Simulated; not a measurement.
# CH2AlCuFI at 4 levels of theory: results, times and hardware

CH2AlCuFI has 7 atoms, and is taken here as neutral and with spin multiplicity 1. A run at the CCSD(T)/def2-SVP level (113 basis functions) took 34 s, on 2 threads of an Arm Neoverse V1. Every run below took under a minute.

Neighbour distances include: Al–I 3.01 Å, C–I 2.20 Å, Cu–Al 2.29 Å, Al–F 1.68 Å. Single points, computed with an electronic-structure code. Settings: core potential. Each one ran with 2 threads of an Arm Neoverse V1.
- PBE0 (def2-TZVPD, 245 functions; also forces): 17 s; energy −2319.49077 hartree, HOMO–LUMO gap 4.72 eV, dipole 3.64 D
- MP2 (def2-TZVPP, 246 functions; 16 frozen orbitals): 13 s; energy −2317.99706 hartree, correlation energy −1.86199 hartree
- CCSD(T) (def2-SVP, 113 functions; 16 frozen orbitals): 34 s; energy −2316.54342 hartree, correlation energy −0.90891 hartree

No ratio to PBE0/def2-TZVPD is drawn for MP2/def2-TZVPP or CCSD(T)/def2-SVP, since the runs differ in settings.

Another geometry was used too. Neighbour distances include: Al–I 2.90 Å, C–I 2.21 Å, Cu–Al 2.30 Å, Al–F 1.67 Å. Single point, run with an electronic-structure code. Settings: def2-SVP (113 functions); no search from other starts; core potential. r²SCAN-D4 took 3.3 s on 2 threads of an Arm Neoverse V1. Result: energy −2319.46993 hartree.

The CCSD(T)/def2-SVP run was launched with `dft run input.yaml --threads 2 --pin off --max-ram 4350MiB --events-out events.jsonl --progress --plain --runs-dir runs`.

Each time is the wall time of a single run on a host shared with other jobs, which makes it rough. The times of the program are those of a development build of December 2026. Unless noted, its times include a search for a lower state from other starts. Results belong to these settings; their convergence is not shown here.
